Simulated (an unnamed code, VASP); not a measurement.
# What r²SCAN cost for FeGaN2

The system is a crystal of composition FeGaN2. A relaxation of cell and atoms at the r²SCAN level (4 atoms, 6×6×4 k mesh) took 3.7 min in the unnamed code, on 1 thread of an Intel Xeon at 2.5 GHz (Skylake/Cascade Lake).

Starting cell: 4 atoms, space group P-4m2, edges of 3.195, 3.195 and 4.502 Å, angles of 90°, 11.49 Å³ per atom. Relaxation of cell and atoms, run with the unnamed code. Further output: populations. Settings: plane waves to 500 eV with PAW; a 6×6×4 k mesh; spin-polarised. r²SCAN took 3.7 min on 1 thread of an Intel Xeon at 2.5 GHz (Skylake/Cascade Lake). Result: relaxed volume 11.67 Å³/atom, no gap, net moment 4.92 μB.

Starting cell: 4 atoms, space group P-4m2, edges of 3.172, 3.172 and 4.464 Å, angles of 90°, 11.23 Å³ per atom. Relaxation of cell and atoms, run with VASP 6.6.1. Settings: plane waves to 600 eV with PAW (Fe, Ga_d, N); a 6×6×4 k mesh; no spin polarisation; LDA. Result: relaxed volume 10.19 Å³/atom, no gap.

A busy host probably lengthened the run of LDA.

The r²SCAN run was launched with `dft run input.yaml --threads 1 --pin off --max-ram 2560MiB --backend cpu --events-out ev --progress --plain --runs-dir out`.

Each time is the wall time of a single run on a shared host, where other jobs can slow it. The times of the unnamed code are those of a development build of December 2026. With spin, its times can include a search for a lower state. Some runs may not have reached the lowest state. Results belong to these settings; their convergence is not shown here.
